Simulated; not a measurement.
What PBE and CCSD(T) cost for C4H17HfNO4Si

C4H17HfNO4Si has 28 atoms, and is taken here as neutral and with spin multiplicity 1. A run at the CCSD(T)/def2-TZVP level (444 basis functions) took 56 s, on one NVIDIA H100 GPU and 4 threads of an AMD EPYC 7R13 (Zen 3).

Neighbour distances include: Hf–Si 3.53 Å, Hf–O 1.93 to 2.23 Å, Hf–N 2.28 Å, Si–N 1.74 Å. The geometry comes from a search for a transition state. Single points, run with an electronic-structure code. Settings: core potential. Each run used one NVIDIA H100 GPU and 4 threads of an AMD EPYC 7R13 (Zen 3).

Method     Basis                      Energy (hartree)  Dipole (D)  Wall time  Notes
LDA        def2-TZVPP                 −850.86713        1.94        3.7 s      also forces
PBE-D4     def2-TZVPP                 −855.54495        1.97        5.2 s      also forces
B97M-V     def2-TZVPP                 −856.10700        2.12        6.5 s      also forces
r²SCAN-D4  def2-TZVPP                 −855.99897        1.98        6.3 s      also forces
B3LYP-D4   def2-TZVPP                 −856.36715        1.99        4.9 s      also forces
PBE0-D4    def2-TZVPP                 −855.56533        1.97        3.8 s      also forces
ωB97M-V    def2-TZVPP                 −855.95826        2.04        8.6 s      also forces
B2PLYP     def2-TZVPP                 −855.66090        –           4.9 s
MP2        def2-TZVPP                 −854.48795        –           6.6 s
CCSD(T)    def2-TZVP (444 functions)  −854.56107        –           56 s

No ratio to PBE-D4/def2-TZVPP is drawn for the higher levels, because of different settings or a GPU on a shared host.

Each time is the wall time of a single run on a host shared with other jobs, which makes it rough. Other jobs may have used the GPU too. The program was a development build of December 2026, and later builds may differ in speed. Unless noted, its times include a search for a lower state from other starts. The results hold for the settings shown, and need not be converged.
